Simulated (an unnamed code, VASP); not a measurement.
# Timings for NaInSe2: PBE, G₀W₀+BSE@PBE and more

The system is a crystal of composition NaInSe2. A run at the G₀W₀+BSE@PBE level (4 atoms, 4×4×4 k mesh) took 61 min in VASP, with 1 MPI rank on an Intel Xeon Platinum 8559C (Emerald Rapids).

Cell: 4 atoms, space group R-3m, edges of 7.331 Å, angles of 31.4°, 23.79 Å³ per atom. Single points, computed with VASP 6.6.1. Settings: no spin polarisation.

| Method | Basis | k mesh | Gap (eV) | Lowest direct exciton (eV) | Pressure (GPa) | Largest force (eV/Å) | Wall time | Hardware | Notes |
| --- | --- | --- | --- | --- | --- | --- | --- | --- | --- |
| LDA | PAW (In_d, Na_pv, Se), 500 eV | 6×6×6 | 0.94 | – | −1.6 | 0.011 | 3.1 min | 1 MPI rank, AMD EPYC 7R13 (Zen 3) | also forces, stress and fields on a grid |
| PBE | PAW (In_d_GW, Na_sv_GW, Se_GW), 450 eV | 4×4×4 | 1.16 | – | – | 0.255 | 6.7 min | 1 MPI rank, Intel Xeon Platinum 8559C (Emerald Rapids) | also forces, stress and fields on a grid |
| G₀W₀+BSE@PBE | PAW (In_d_GW, Na_sv_GW, Se_GW), 450 eV | 4×4×4 | 2.05 | 1.98 | – | – | 61 min | 1 MPI rank, Intel Xeon Platinum 8559C (Emerald Rapids) | 233 bands; screening to 100 eV; BSE over 4 filled and 6 empty bands; PRECFOCK = Fast in GW |

No ratio to PBE is drawn for G₀W₀+BSE@PBE, since the runs differ in settings. The 2.05 eV of G₀W₀+BSE@PBE is a quasiparticle gap; its starting point has 1.16 eV. The exciton of G₀W₀+BSE@PBE is to be compared with that run's direct quasiparticle gap of 2.25 eV. Of the 61 min for G₀W₀+BSE@PBE, the GW step itself took 54 min and the BSE step took 1.7 min. A busy host probably lengthened the run of LDA.

Another cell: 4 atoms, space group R-3m, edges of 7.333 Å, angles of 31.6°, 24.08 Å³ per atom. Single points, computed with the unnamed code. Settings: plane waves to 420 eV with PAW; a 4×4×4 k mesh; no spin polarisation. Each one ran with 2 threads of an Arm Neoverse V1.

| Method | Gap (eV) | Notes |
| --- | --- | --- |
| G₀W₀@HSE06 | 2.33 | 362 empty bands; screening to 140 eV; contour deformation |
| G₀W₀@PBE | 1.90 | 362 empty bands; screening to 140 eV; contour deformation |

The 2.33 eV of G₀W₀@HSE06 is a quasiparticle gap; its starting point has 1.93 eV.

Starting cell: 4 atoms, space group R-3m, edges of 7.326 Å, angles of 31.7°, 24.05 Å³ per atom. Relaxations of cell and atoms, computed with the unnamed code. Settings: a 12×12×12 k mesh; no spin polarisation.

| Method | Basis | Relaxed volume (Å³/atom) | Gap (eV) |
| --- | --- | --- | --- |
| PBE | PAW, 420 eV | 24.90 | 0.99 |
| r²SCAN | PAW, 500 eV | 24.06 | 1.50 |

Another cell: 4 atoms, space group R-3m, edges of 7.331 Å, angles of 31.6°, 24.08 Å³ per atom. Single points with forces, stress and fields on a grid, run with the unnamed code. Settings: plane waves to 420 eV with PAW; no spin polarisation. Each one ran with 4 threads of an Arm Neoverse V1.

| Method | k mesh | Gap (eV) | Pressure (GPa) | Largest force (eV/Å) |
| --- | --- | --- | --- | --- |
| PBEsol | 6×6×6 | 1.02 | −0.8 | 0.088 |
| HSE06 | 4×4×4 | 1.93 | 0.0 | 0.129 |

Each step of the G₀W₀+BSE@PBE run was launched with `mpirun -np 1 vasp_std > vasp.out`.

Times are wall-clock times, each measured once on a host shared with other jobs, which makes it rough. Gaps are read on the k mesh, which can miss the band edges. The results hold for the settings shown, and need not be converged.
